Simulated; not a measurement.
What r²SCAN and PBE0 cost for C2H8B2O

C2H8B2O (SMILES CBOBC) has 13 atoms, and is taken here as neutral and with spin multiplicity 3, which need not be its ground state. A run at the PBE0/def2-TZVPD level (260 basis functions) took 48 s, on 2 threads of an Intel Xeon at 2.5 GHz (Skylake/Cascade Lake).

Neighbour distances: B–O 1.34 Å, B–C 1.57 Å, C–H 1.10 Å, B–H 1.20 Å. Single point, run with an electronic-structure code. Settings: def2-TZVPD (260 functions); unrestricted. PBE0 took 48 s on 2 threads of an Intel Xeon at 2.5 GHz (Skylake/Cascade Lake). Result: energy −205.64563 hartree.

Another geometry was used too. Neighbour distances: B–O 1.30 Å, B–C 1.60 Å, C–H 1.09 Å, B–H 1.18 Å. Single point, run with an electronic-structure code. Settings: def2-SVP (110 functions); unrestricted; no search from other starts. r²SCAN-D4 took 8.7 s on 2 threads of an Intel Xeon at 2.5 GHz (Skylake/Cascade Lake). Result: energy −205.54411 hartree.

The PBE0/def2-TZVPD run was launched with:
    dft run input.yaml --threads 2 --pin off --max-ram 4350MiB --events-out events.jsonl --progress --plain --runs-dir runs

Times are wall-clock times, each measured once on a host shared with other jobs, which makes it rough. The times of the program are those of a development build of December 2026. Unless noted, its times include a search for a lower state from other starts. Results belong to these settings; their convergence is not shown here.
